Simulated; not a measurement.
How long does r²SCAN take for C2H7GaO3?

C2H7GaO3 has 13 atoms, and is taken here as neutral and with spin multiplicity 1. A run at the r²SCAN-D4/def2-SVP level (137 basis functions) needed 3.6 s, on 2 threads of an Arm Neoverse V2.

Neighbour distances include: Ga–O 1.72 to 2.31 Å, C–O 1.39 to 1.42 Å, C–C 1.54 Å, Ga–H 1.51 Å. Single points, computed with an electronic-structure code. Each run used 2 threads of an Arm Neoverse V2.

Method     Basis                     Energy (hartree)  HOMO–LUMO gap (eV)  Wall time  Notes
r²SCAN-D4  def2-SVP (137 functions)  −2230.34713       6.20                3.6 s      no search from other starts
HF         STO-3G (50 functions)     −2201.33549       –                   0.34 s

No cost ratio is given, since the runs differ in settings.

The r²SCAN-D4/def2-SVP run was launched with:
    dft run input.yaml --threads 2 --pin off --max-ram 6090MiB --events-out events.jsonl --progress --plain --runs-dir runs

Times are wall-clock times, each measured once on a host shared with other jobs, which makes it rough. The program was a development build of December 2026, and later builds may differ in speed. Unless noted, its times include a search for a lower state from other starts. The results hold for the settings shown, and need not be converged.
